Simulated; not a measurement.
# CH5FN2OSi at 11 levels of theory: results, times and hardware

CH5FN2OSi (SMILES N=C[Si](N)(O)F) has 11 atoms, and is taken here as neutral and with spin multiplicity 1. A run at the CCSD(T)/def2-TZVPP level (267 basis functions) needed 5.2 min, on 4 threads of an Arm Neoverse V1. Every run below took under ten minutes.

Neighbour distances include: Si–F 1.60 Å, Si–O 1.62 Å, Si–N 1.69 Å, Si–C 1.88 Å. Single points, run with an electronic-structure code. Hardware for each run: 4 threads of an Arm Neoverse V1.

| Method | Basis | Energy (hartree) | Correlation energy (hartree) | HOMO–LUMO gap (eV) | Dipole (D) | Wall time | Notes |
| --- | --- | --- | --- | --- | --- | --- | --- |
| LDA | def2-TZVPP (267 functions) | −611.89177 | – | 3.77 | – | 1.4 s |  |
| BLYP-D4 | def2-TZVPP (267 functions) | −615.42706 | – | 3.99 | – | 2.5 s |  |
| B97M-V | def2-TZVPP (267 functions) | −615.32731 | – | 4.66 | – | 11 s |  |
| r²SCAN-D4 | def2-TZVPP (267 functions) | −615.29503 | – | 4.42 | 2.80 | 5.5 s | also forces |
| HSE06-D4 | def2-TZVPP (267 functions) | −614.99048 | – | 5.69 | – | 3.8 s |  |
| PBE0-D4 | def2-TZVPP (267 functions) | −615.01249 | – | 6.49 | – | 3.4 s |  |
| r²SCANh-D4 | def2-TZVPP (267 functions) | −615.27503 | – | 5.37 | – | 5.5 s |  |
| PBE-QIDH | def2-TZVPP (267 functions) | −614.88170 | – | – | – | 7.0 s | 10 frozen orbitals |
| MP2 | def2-QZVPP (505 functions) | −614.51483 | −1.26830 | – | – | 27 s | 10 frozen orbitals |
| RPA@PBE | def2-TZVPP (267 functions) | −614.97770 | −1.82697 | – | – | 6.0 s | 10 frozen orbitals |
| CCSD(T) | def2-TZVPP (267 functions) | −614.46672 | −1.24534 | – | – | 5.2 min | 10 frozen orbitals |

With matching settings and hardware, PBE-QIDH/def2-TZVPP took about 5.0 times as long as LDA/def2-TZVPP, RPA@PBE/def2-TZVPP about 4.3 times and CCSD(T)/def2-TZVPP about 220 times. No ratio to LDA/def2-TZVPP is drawn for r²SCAN-D4/def2-TZVPP or MP2/def2-QZVPP, since the runs differ in settings.

The CCSD(T)/def2-TZVPP run was launched with `dft run in.yaml --threads 4 --pin off --events-out ev --progress --plain --max-ram 10444MiB`.

Each time is the wall time of a single run on a host shared with other jobs, which makes it rough. The times of the program are those of a development build of December 2026. Unless noted, its times include a search for a lower state from other starts. Results belong to these settings; their convergence is not shown here.
